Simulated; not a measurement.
# How long does RPA@PBE take for PtI2?

PtI2 has 3 atoms, and is taken here as neutral and with spin multiplicity 5, which need not be its ground state. A run at the RPA@PBE/def2-TZVP level (140 basis functions) took 5.5 s, on 4 threads of an Arm Neoverse V2, building on an earlier run. Every run below took under a minute.

Neighbour distances: Pt–I 2.61 Å. Single points, computed with an electronic-structure code. Settings: def2-TZVP (140 functions); unrestricted; no search from other starts; core potential; started from an earlier run. Hardware for each run: 4 threads of an Arm Neoverse V2.

| Method | Energy (hartree) | Correlation energy (hartree) | Wall time | Notes |
| --- | --- | --- | --- | --- |
| LDA | −713.72682 | – | 1.5 s |  |
| PBE-D4 | −714.75515 | – | 4.9 s |  |
| r²SCAN-D4 | −715.01196 | – | 12 s |  |
| B3LYP-D4 | −714.95063 | – | 8.0 s |  |
| HSE06-D4 | −714.72809 | – | 6.0 s |  |
| PBE0-D4 | −714.73066 | – | 6.5 s |  |
| MP2 | −713.06719 | −1.34878 | 7.5 s | 8 frozen orbitals |
| RPA@PBE | −713.43042 | −1.82426 | 5.5 s | 8 frozen orbitals |

No ratio to PBE-D4 is drawn for the higher levels, because of a start from an earlier run.

The RPA@PBE run was launched with `dft run in.yaml --threads 4 --pin off --events-out ev --progress --plain --max-ram 3916MiB`.

Times are wall-clock times, each measured once on a host shared with other jobs, which makes it rough. The program was a development build of December 2026, and later builds may differ in speed. Results belong to these settings; their convergence is not shown here.
